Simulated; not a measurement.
# C4H5Se at 2 levels of theory: results, times and hardware

C4H5Se (SMILES [C-]#CC[Se]C) has 10 atoms, and is taken here with a charge of −1 and with spin multiplicity 1. A run at the r²SCAN-D4/def2-SVPD level (161 basis functions) finished in 2.8 s, on 4 threads of an Arm Neoverse V1. Every run below took under ten seconds.

Neighbour distances: C–Se 1.94 to 2.30 Å, C–C 1.25 to 1.39 Å, C–H 1.09 to 1.10 Å. Single points, run with an electronic-structure code. Hardware for each run: 4 threads of an Arm Neoverse V1.

| Method | Basis | Energy (hartree) | Wall time | Notes |
| --- | --- | --- | --- | --- |
| r²SCAN-D4 | def2-SVPD (161 functions) | −2556.40109 | 2.8 s | no search from other starts |
| HF | STO-3G (43 functions) | −2525.78986 | 0.18 s |  |

No ratio is drawn from the two times, since the runs differ in settings.

The r²SCAN-D4/def2-SVPD run was launched with `dft run input.yaml --threads 4 --pin off --max-ram 7830MiB --events-out events.jsonl --progress --plain --runs-dir runs`.

Times are wall-clock times, each measured once on a host shared with other jobs, which makes it rough. The program was a development build of December 2026, and later builds may differ in speed. Unless noted, its times include a search for a lower state from other starts. The results hold for the settings shown, and need not be converged.
